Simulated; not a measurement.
# Timings for CF3GeN: r²SCANh and PBE0-DH

CF3GeN has 6 atoms, and is taken here with a charge of −1 and with spin multiplicity 2. A run at the PBE0-DH/6-31G* level (102 basis functions) took 23 s, on 4 threads of an Arm Neoverse V2. Every run below took under a minute.

Neighbour distances: Ge–F 1.69 Å, Ge–C 1.89 Å, C–N 1.15 Å. Single points, run with an electronic-structure code. Settings: unrestricted. Each one ran with 4 threads of an Arm Neoverse V2.

| Method | Basis | Energy (hartree) | Wall time | Notes |
| --- | --- | --- | --- | --- |
| r²SCANh | cc-pVDZ (97 functions) | −2469.21332 | 49 s | also forces |
| PBE0-DH | 6-31G* (102 functions) | −2468.35873 | 23 s | 14 frozen orbitals |

No ratio is drawn from the two times, since the runs differ in settings.

The PBE0-DH/6-31G* run was launched with `dft run in.yaml --threads 4 --pin off --events-out ev --progress --plain --max-ram 10444MiB`.

Each time is the wall time of a single run on a shared host, where other jobs can slow it. The times of the program are those of a development build of December 2026. Unless noted, its times include a search for a lower state from other starts. Results belong to these settings; their convergence is not shown here.
